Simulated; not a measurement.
# C3H8O2S2: results and run times by method

C3H8O2S2 (SMILES CCS(=O)(=O)SC) has 15 atoms, and is taken here as neutral and with spin multiplicity 1. A run at the CCSD(T)/def2-SVP level (146 basis functions) needed 36 s, on 4 threads of an Arm Neoverse V1. Every run below took under a minute.

Neighbour distances include: S–S 2.13 Å, S–O 1.46 Å, C–S 1.79 to 1.81 Å, C–C 1.52 Å. Single points, computed with an electronic-structure code. Each one ran with 4 threads of an Arm Neoverse V1.

| Method | Basis | Energy (hartree) | Correlation energy (hartree) | Wall time | Notes |
| --- | --- | --- | --- | --- | --- |
| MP2 | def2-TZVPP (351 functions) | −1064.51799 | −1.37439 | 10 s | 15 frozen orbitals |
| CCSD(T) | def2-SVP (146 functions) | −1063.66801 | −1.17904 | 36 s | 15 frozen orbitals |

No cost ratio is given, since the runs differ in settings.

Another geometry was used too. Neighbour distances include: S–S 2.10 Å, S–O 1.44 Å, C–S 1.81 Å, C–C 1.51 Å. Single point, run with an electronic-structure code. Settings: def2-SVP (146 functions); no search from other starts. r²SCAN-D4 took 2.2 s on 4 threads of an Arm Neoverse V1. Result: energy −1065.25426 hartree.

The CCSD(T)/def2-SVP run was launched with `dft run input.yaml --threads 4 --pin off --max-ram 7830MiB --events-out events.jsonl --progress --plain --runs-dir runs`.

Times are wall-clock times, each measured once on a shared host, where other jobs can slow it. The program was a development build of December 2026, and later builds may differ in speed. Unless noted, its times include a search for a lower state from other starts. The results hold for the settings shown, and need not be converged.
